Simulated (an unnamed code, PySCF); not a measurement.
# CH3BClFO: results and run times by method

CH3BClFO has 8 atoms, and is taken here as neutral and with spin multiplicity 1. A run at the CCSD(T)/def2-TZVPP level (208 basis functions) needed 2.3 min in the unnamed code, on 2 threads of an Arm Neoverse V1.

Neighbour distances include: C–Cl 1.74 Å, C–F 1.35 Å, C–O 1.46 Å, B–O 1.81 Å. Single points, computed with the unnamed code. Each one ran with 2 threads of an Arm Neoverse V1.

| Method | Basis | Energy (hartree) | Correlation energy (hartree) | HOMO–LUMO gap (eV) | Dipole (D) | Wall time | Notes |
| --- | --- | --- | --- | --- | --- | --- | --- |
| BLYP-D4 | def2-TZVPP (208 functions) | −700.06665 | – | 5.84 | – | 2.8 s |  |
| revPBE-D4 | def2-TZVPP (208 functions) | −699.96525 | – | 5.89 | – | 2.8 s |  |
| B97M-V | def2-TZVPP (208 functions) | −699.93655 | – | 6.54 | – | 11 s |  |
| r²SCAN-D4 | def2-TZVPP (208 functions) | −699.96085 | – | 6.63 | 1.77 | 6.5 s | also forces |
| CAM-B3LYP-D4 | def2-TZVPP (208 functions) | −700.04115 | – | 10.64 | – | 4.3 s |  |
| HSE06-D4 | def2-TZVPP (208 functions) | −699.68359 | – | 7.47 | – | 4.1 s |  |
| PBE0-D4 | def2-TZVPP (208 functions) | −699.70285 | – | 8.25 | – | 3.8 s |  |
| PBE-QIDH | def2-TZVPP (208 functions) | −699.58067 | – | – | – | 8.0 s | 9 frozen orbitals |
| MP2 | def2-QZVPP (388 functions) | −699.22091 | −1.03031 | – | – | 33 s | 9 frozen orbitals |
| RPA@PBE | def2-TZVPP (208 functions) | −699.60806 | −1.50274 | – | – | 6.5 s | 9 frozen orbitals |
| CCSD(T) | def2-TZVPP (208 functions) | −699.18695 | −1.01954 | – | – | 2.3 min | 9 frozen orbitals |

With matching settings and hardware, PBE-QIDH/def2-TZVPP took about 2.9 times as long as BLYP-D4/def2-TZVPP, RPA@PBE/def2-TZVPP about 2.4 times and CCSD(T)/def2-TZVPP about 49 times. No ratio to BLYP-D4/def2-TZVPP is drawn for r²SCAN-D4/def2-TZVPP or MP2/def2-QZVPP, since the runs differ in settings.

Neighbour distances include: C–Cl 1.74 Å, C–F 1.35 Å, C–O 1.46 Å, B–O 1.81 Å. Single points with forces, run with PySCF 2.14.0. Each run used 1 thread of an Intel Xeon at 2.7 GHz.

| Method | Basis | Energy (hartree) | HOMO–LUMO gap (eV) | Dipole (D) |
| --- | --- | --- | --- | --- |
| BLYP | def2-SVP (89 functions) | −699.59705 | 5.96 | 1.78 |
| TPSS | 6-31G* (80 functions) | −700.00973 | 6.55 | 2.03 |
| HF | def2-SVP (89 functions) | −697.71654 | 15.56 | 1.59 |
| PBE0 | def2-SVP (89 functions) | −699.25359 | 8.49 | 1.78 |

The CCSD(T)/def2-TZVPP run was launched with `dft run in.yaml --threads 2 --pin off --events-out ev --progress --plain --max-ram 4352MiB`.

Times are wall-clock times, each measured once on a shared host, where other jobs can slow it. The times of the unnamed code are those of a development build of December 2026. Unless noted, its times include a search for a lower state from other starts. Results belong to these settings; their convergence is not shown here.
